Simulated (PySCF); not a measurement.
# How long does CAM-B3LYP take for Cs4?

Cs4 has 4 atoms, and is taken here with a charge of +1 and with spin multiplicity 2. A run at the CAM-B3LYP level (96 basis functions) finished in 5.4 s in PySCF, on 2 threads of an Arm Neoverse V1, building on an earlier run.

Neighbour distances: Cs–Cs 4.91 to 5.85 Å. Single points with forces, computed with PySCF 2.14.0. Settings: Cs def2-SVP with ECP46 (96 functions); unrestricted; density fitting; started from an earlier run. Hardware for each run: 2 threads of an Arm Neoverse V1.
- BLYP: 4.9 s; energy −80.34474 hartree
- M06-L: 8.9 s; energy −80.42817 hartree
- CAM-B3LYP: 5.4 s; energy −80.34710 hartree
- TPSSh: 6.1 s; energy −80.49765 hartree

No ratio to BLYP is drawn for M06-L, CAM-B3LYP or TPSSh, because of a start from an earlier run.

The CAM-B3LYP run was launched with `OMP_NUM_THREADS=2 python run.py`.

Each time is the wall time of a single run on a shared host, where other jobs can slow it. Results belong to these settings; their convergence is not shown here.
